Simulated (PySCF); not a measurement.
# CH10BGe2N at 2 levels of theory: results, times and hardware

CH10BGe2N (SMILES B[NH][GeH2][CH2][GeH3]) has 15 atoms, and is taken here as neutral and with spin multiplicity 1. An NMR calculation at the B3LYP/pcSseg-1 level (183 basis functions) needed 28 s in PySCF, on 1 thread of an Arm Neoverse V1. Every run below took under a minute.

Neighbour distances include: Ge–N 1.84 Å, Ge–C 1.96 Å, B–N 1.39 Å, Ge–H 1.49 to 1.52 Å. NMR calculations with field gradients, run with PySCF 2.14.0 (with in-house routines). Settings: pcSseg-1 (183 functions); density fitting. Each one ran with 1 thread of an Arm Neoverse V1.

| Method | Mean C shielding (ppm) | Mean H shielding (ppm) | HOMO–LUMO gap (eV) | Wall time |
| --- | --- | --- | --- | --- |
| B3LYP | 192.2 | 28.23 | 7.82 | 28 s |
| PBE0 | 199.3 | 28.09 | 8.28 | 28 s |

No ratio is drawn from the two times, since the runs differ in settings.

Each time is the wall time of a single run on a shared host, where other jobs can slow it. Results belong to these settings; their convergence is not shown here.
